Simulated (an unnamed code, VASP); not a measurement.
Timings for CaI2: PBE, HSE06 and more

The system is a slab of composition CaI2. A run at the HSE06 level (3 atoms, 6×6×1 k mesh) took 50 s in the unnamed code, on one NVIDIA H100 GPU and 2 threads of an AMD EPYC 7R13 (Zen 3).

Cell: 3 atoms, edges of 4.518, 4.518 and 31.210 Å, angles of 90°, 90° and 120°. Single points with forces, stress and bands on a path, run with the unnamed code. Settings: a 6×6×1 k mesh; no spin polarisation.

Method  Basis        Gap (eV)  Largest force (eV/Å)  Wall time  Hardware                                            Notes
PBE     PAW, 420 eV  3.90      0.046                 4.7 s      2 threads, Arm Neoverse V2
r²SCAN  PAW, 500 eV  4.41      0.000                 13 s       2 threads, AMD EPYC 7R13 (Zen 3)
HF      PAW, 420 eV  10.43     0.404                 66 s       1 × NVIDIA H100 + 2 threads, AMD EPYC 7R13 (Zen 3)  also fields on a grid
HSE06   PAW, 420 eV  5.05      0.008                 50 s       1 × NVIDIA H100 + 2 threads, AMD EPYC 7R13 (Zen 3)
PBE0    PAW, 420 eV  5.77      0.009                 48 s       1 × NVIDIA H100 + 2 threads, AMD EPYC 7R13 (Zen 3)

No ratio to PBE is drawn for r²SCAN, HSE06 or PBE0, since the runs differ in hardware or settings. The gap is 1.15 eV wider with HSE06 than with PBE.

Another structure of this composition, at the start: 3 atoms, edges of 4.377, 4.377 and 31.762 Å, angles of 90°, 90° and 120°. Relaxations of the atoms and part of the cell, computed with the unnamed code. Settings: a 6×6×1 k mesh; no spin polarisation. Each one ran with one NVIDIA H100 GPU and 2 threads of an AMD EPYC 7R13 (Zen 3).

Method  Basis        Gap (eV)  Wall time  Notes
LDA     PAW, 420 eV  2.95      15 s       also fields on a grid
r²SCAN  PAW, 500 eV  3.71      8.1 s

No cost ratio is given, since the runs differ in settings.

Cell: 3 atoms, edges of 4.518, 4.518 and 31.210 Å, angles of 90°, 90° and 120°. Single points with forces, stress and fields on a grid, computed with VASP 6.6.1. Settings: a 6×6×1 k mesh; no spin polarisation. Hardware for each run: 1 MPI rank on an Intel Xeon.

Method   Basis                   Gap (eV)  Largest force (eV/Å)
PBE      PAW (Ca_sv, I), 400 eV  3.90      0.059
r²SCAN   PAW (Ca_sv, I), 440 eV  4.41      0.020
r²SCAN0  PAW (Ca_sv, I), 440 eV  6.09      0.015

The starting cell is the same as just above. Relaxation of the atoms and part of the cell, computed with the unnamed code. Settings: plane waves to 420 eV with PAW; a 6×6×1 k mesh; no spin polarisation. HSE06 took 3.0 min on one NVIDIA H100 GPU and 2 threads of an AMD EPYC 7R13 (Zen 3). Result: gap 5.08 eV.

Each step of the r²SCAN0 run was launched with:
    mpirun -np 1 vasp_std > vasp.out

Times are wall-clock times, each measured once on a shared host, where other jobs can slow it. Other jobs may have used the GPU too. The times of the unnamed code are those of a development build of December 2026. Gaps lie between the cell's highest filled and lowest empty level on the k mesh. Results belong to these settings; their convergence is not shown here.
